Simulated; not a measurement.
# CH2BLiZn: results and run times by method

CH2BLiZn has 6 atoms, and is taken here as neutral and with spin multiplicity 1. A run at the r²SCAN-D4/def2-SVP level (78 basis functions) took 2.1 s, on 2 threads of an Arm Neoverse V1.

Neighbour distances include: Zn–C 1.83 Å, Li–Zn 2.77 Å, B–C 1.33 Å, Li–C 2.11 Å. Single points, computed with an electronic-structure code. Each one ran with 2 threads of an Arm Neoverse V1.

| Method | Basis | Energy (hartree) | Wall time | Notes |
| --- | --- | --- | --- | --- |
| r²SCAN-D4 | def2-SVP (78 functions) | −1850.50778 | 2.1 s | no search from other starts |
| HF | STO-3G (35 functions) | −1827.49393 | 0.48 s |  |

No ratio is drawn from the two times, since the runs differ in settings.

The r²SCAN-D4/def2-SVP run was launched with `dft run input.yaml --threads 2 --pin off --max-ram 4350MiB --events-out events.jsonl --progress --plain --runs-dir runs`.

Times are wall-clock times, each measured once on a shared host, where other jobs can slow it. The times of the program are those of a development build of December 2026. Unless noted, its times include a search for a lower state from other starts. The results hold for the settings shown, and need not be converged.
